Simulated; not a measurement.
# How long does PBE-QIDH take for C6H14FGa?

C6H14FGa has 22 atoms, and is taken here with a charge of −1 and with spin multiplicity 2. A run at the PBE-QIDH/6-31G* level (158 basis functions) took 6.5 s, on 4 threads of an AMD EPYC 7R13 (Zen 3).

Neighbour distances: Ga–F 1.78 Å, Ga–C 1.98 Å, C–C 1.52 to 1.53 Å, C–H 1.09 to 1.10 Å. Single point, computed with an electronic-structure code. Settings: def2-TZVP (349 functions); unrestricted. r²SCAN took 8.5 s on one NVIDIA H100 GPU and 4 threads of an AMD EPYC 7R13 (Zen 3). Result: energy −2261.72118 hartree.

Another geometry was used too. Neighbour distances: Ga–F 1.83 Å, Ga–C 1.95 to 1.99 Å, C–C 1.44 to 1.54 Å, C–H 1.01 to 1.23 Å. The geometry need not be a minimum. Single point, computed with an electronic-structure code. Settings: 6-31G* (158 functions); unrestricted; no search from other starts. PBE-QIDH (16 frozen orbitals) took 6.5 s on 4 threads of an AMD EPYC 7R13 (Zen 3). Result: energy −2260.32458 hartree.

The PBE-QIDH/6-31G* run was launched with `dft run in.yaml --threads 4 --pin off --events-out ev --progress --plain --max-ram 46080MiB --backend cpu`.

Times are wall-clock times, each measured once on a host shared with other jobs, which makes it rough. Other jobs may have used the GPU too. The program was a development build of December 2026, and later builds may differ in speed. Unless noted, its times include a search for a lower state from other starts. Results belong to these settings; their convergence is not shown here.
